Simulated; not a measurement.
# The cost of calculations on MoH3SO3Cl

MoH3SO3Cl has 9 atoms, and is taken here as neutral and with spin multiplicity 1. A run at the CCSD(T)/def2-SVP level (124 basis functions) took 59 s, on 2 threads of an AMD EPYC 7R43 (Zen 3). Every run below took under a minute.

Neighbour distances include: Mo–Cl 2.27 Å, Mo–S 2.34 Å, Mo–O 1.68 to 1.90 Å, S–H 1.35 Å. Single points, computed with an electronic-structure code. Settings: core potential. Each run used 2 threads of an AMD EPYC 7R43 (Zen 3).
- MP2 (def2-TZVPP, 275 functions; 13 frozen orbitals): 23 s; energy −1152.83329 hartree, correlation energy −1.73930 hartree
- CCSD(T) (def2-SVP, 124 functions; 13 frozen orbitals): 59 s; energy −1151.80455 hartree, correlation energy −1.33353 hartree

No cost ratio is given, since the runs differ in settings.

Another geometry was used too. Neighbour distances include: Mo–Cl 2.23 Å, Mo–S 2.38 Å, Mo–O 1.62 to 1.84 Å, S–H 1.33 Å. Single point, run with an electronic-structure code. Settings: def2-SVP (124 functions); no search from other starts; core potential. r²SCAN-D4 took 3.9 s on 2 threads of an AMD EPYC 7R43 (Zen 3). Result: energy −1153.65064 hartree, HOMO–LUMO gap 3.53 eV.

The CCSD(T)/def2-SVP run was launched with `dft run input.yaml --threads 2 --pin off --max-ram 5220MiB --events-out events.jsonl --progress --plain --runs-dir runs`.

Each time is the wall time of a single run on a shared host, where other jobs can slow it. The program was a development build of December 2026, and later builds may differ in speed. Unless noted, its times include a search for a lower state from other starts. Results belong to these settings; their convergence is not shown here.
